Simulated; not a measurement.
# Timings for Ba7Hf8WO24: PBEsol and HSE06

The system is a supercell of composition Ba7Hf8WO24 with a charge of +1 per cell. A run at the HSE06 level (40 atoms, 1×1×1 shifted k mesh) finished in 19 s, on one NVIDIA GB200 GPU and 8 threads of an Arm Neoverse V2. Every run below took under a minute.

Cell: 40 atoms, edges of 8.315 Å, angles of 90°, 14.37 Å³ per atom. Single point with forces, populations and analysis of states, computed with an electronic-structure code. Settings: plane waves to 420 eV with PAW; a 1×1×1 shifted k mesh; spin-polarised; symmetry off. HSE06 took 19 s on one NVIDIA GB200 GPU and 8 threads of an Arm Neoverse V2. Result: gap 2.76 eV, largest force 0.484 eV/Å, net moment 3.00 μB.

Starting cell: 40 atoms, edges of 8.315 Å, angles of 90°, 14.37 Å³ per atom. Its atoms' positions may differ from those above. Relaxation of the atoms, computed with an electronic-structure code. Further output: populations. Settings: plane waves to 420 eV with PAW; a 1×1×1 shifted k mesh; spin-polarised; symmetry off. PBEsol took 22 s on one NVIDIA GB200 GPU and 8 threads of an Arm Neoverse V2. Result: gap 1.07 eV, net moment 3.00 μB.

The HSE06 run was launched with `dft run in.yaml --threads 8 --pin off --max-ram 118750MiB --runs-dir r --events-out ev --progress --plain --backend cuda --devices 0, --max-vram 170GiB`.

Times are wall-clock times, each measured once on a shared host, where other jobs can slow it. Other jobs may have used the GPU too. The times of the program are those of a development build of December 2026. With spin, its times can include a search for a lower state. Gaps lie between the cell's highest filled and lowest empty level on the k mesh. The 1×1×1 mesh is coarse, and a denser one would cost more. The results hold for the settings shown, and need not be converged.
